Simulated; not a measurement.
How long does CCSD(T) take for Li10?

Li10 has 10 atoms, and is taken here as neutral and with spin multiplicity 1. A run at the CCSD(T)/def2-TZVPP level (190 basis functions) took 49 s, on 4 threads of an AMD EPYC 9B14, building on an earlier run. Every run below took under a minute.

Neighbour distances: Li–Li 2.65 to 3.15 Å. No bond of normal length joins Li9 and Li, which come within 3.20 Å. Single points, run with an electronic-structure code. Settings: no search from other starts; started from an earlier run. Each one ran with 4 threads of an AMD EPYC 9B14.

Method   Basis                       Energy (hartree)  Correlation energy (hartree)  HOMO–LUMO gap (eV)  Dipole (D)  Wall time  Notes
PBE      def2-TZVP (140 functions)   −74.97240         –                             0.49                0.80        1.3 s      also forces
r²SCAN   def2-TZVP (140 functions)   −75.13329         –                             0.57                –           2.2 s
HSE06    def2-TZVP (140 functions)   −74.99966         –                             0.74                –           1.6 s
PBE0     def2-TZVP (140 functions)   −75.00936         –                             1.37                –           1.4 s
r²SCANh  def2-TZVP (140 functions)   −75.13012         –                             0.89                –           2.5 s
CCSD(T)  def2-TZVPP (190 functions)  −75.02936         −0.57852                      –                   –           49 s       no frozen orbitals

No ratio to PBE/def2-TZVP is drawn for the higher levels, since the runs differ in settings.

The CCSD(T)/def2-TZVPP run was launched with:
    dft run in.yaml --threads 4 --pin off --events-out ev --progress --plain --max-ram 3916MiB

Times are wall-clock times, each measured once on a shared host, where other jobs can slow it. The program was a development build of December 2026, and later builds may differ in speed. Results belong to these settings; their convergence is not shown here.
